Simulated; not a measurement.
Timings for Be3V: PBE and r²SCAN

The system is a crystal of composition Be3V. A run at the r²SCAN level (4 atoms, 14×14×14 k mesh) needed 8.1 s, on 1 thread of an Arm Neoverse V1. Every run below took under ten seconds.

Cell: 4 atoms, space group Fm-3m, edges of 3.774 Å, angles of 60°, 9.50 Å³ per atom. Single points with forces and stress, computed with an electronic-structure code. Settings: a 14×14×14 k mesh; no spin polarisation. Each run used 1 thread of an Arm Neoverse V1.

Method  Basis        Gap (eV)  Pressure (GPa)  Wall time
PBE     PAW, 420 eV  none      −1.1            3.1 s
r²SCAN  PAW, 500 eV  none      −2.1            8.1 s

No cost ratio is given, since the runs differ in settings.

The r²SCAN run was launched with:
    dft run input.yaml --threads 1 --pin off --max-ram 2560MiB --backend cpu --events-out ev --progress --plain --runs-dir out

Times are wall-clock times, each measured once on a shared host, where other jobs can slow it. The times of the program are those of a development build of December 2026. The results hold for the settings shown, and need not be converged.
